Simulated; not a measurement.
# C8H18O: results and run times by method

C8H18O (SMILES CCCCOCCCC) has 27 atoms, and is taken here as neutral and with spin multiplicity 3, which need not be its ground state. A run at the B3LYP-D4/def2-TZVP level (387 basis functions) took 73 s, on 4 threads of an Arm Neoverse V1. Every run below took under five minutes.

Neighbour distances: C–O 1.42 Å, C–C 1.52 to 1.53 Å, C–H 1.09 to 1.10 Å. Single point with forces, run with an electronic-structure code. Settings: def2-TZVP (387 functions); unrestricted. B3LYP-D4 took 73 s on 4 threads of an Arm Neoverse V1. Result: energy −390.84236 hartree, dipole 1.48 D.

Another geometry was used too. Neighbour distances: C–O 1.41 Å, C–C 1.52 Å, C–H 1.09 to 1.10 Å. Single point, run with an electronic-structure code. Settings: 6-31G (117 functions); restricted open-shell. RPBE took 19 s on 5 threads of an AMD EPYC 7R13 (Zen 3). Result: energy −390.53960 hartree.

The B3LYP-D4/def2-TZVP run was launched with `dft run input.yaml --threads 4 --pin off --max-ram 11264MiB --backend cpu --events-out ev --progress --plain --runs-dir out`.

Each time is the wall time of a single run on a host shared with other jobs, which makes it rough. The program was a development build of December 2026, and later builds may differ in speed. Unless noted, its times include a search for a lower state from other starts. Results belong to these settings; their convergence is not shown here.
